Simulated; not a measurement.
# What wPBEh and PBE0 cost for Si2H3BrClF

Si2H3BrClF has 8 atoms, and is taken here with a charge of −1 and with spin multiplicity 2. A run at the PBE0-D3(BJ)/cc-pVTZ-DK level (217 basis functions) needed 9.0 s, on 4 threads of an Intel Xeon 6975P-C (Granite Rapids). Every run below took under five minutes.

Neighbour distances include: Si–Br 1.75 Å, Si–Cl 2.12 Å, Si–Si 2.47 Å, Si–F 1.69 Å. The geometry need not be a minimum. Single point, run with an electronic-structure code. Settings: cc-pVTZ-DK (217 functions); unrestricted. PBE0-D3(BJ) took 9.0 s on 4 threads of an Intel Xeon 6975P-C (Granite Rapids). Result: energy −3749.01803 hartree.

Another geometry was used too. Neighbour distances include: Si–Br 2.21 Å, Si–Cl 1.94 Å, Si–Si 2.31 Å, Si–F 1.59 Å. The geometry need not be a minimum. Single point, computed with an electronic-structure code. Settings: def2-TZVPD (256 functions); restricted open-shell. wPBEh took 64 s on 4 threads of an Intel Xeon 6975P-C (Granite Rapids). Result: energy −3714.45154 hartree.

The PBE0-D3(BJ)/cc-pVTZ-DK run was launched with `dft run in.yaml --threads 4 --pin off --events-out ev --progress --plain --max-ram 10444MiB`.

Times are wall-clock times, each measured once on a shared host, where other jobs can slow it. The program was a development build of December 2026, and later builds may differ in speed. Unless noted, its times include a search for a lower state from other starts. Results belong to these settings; their convergence is not shown here.
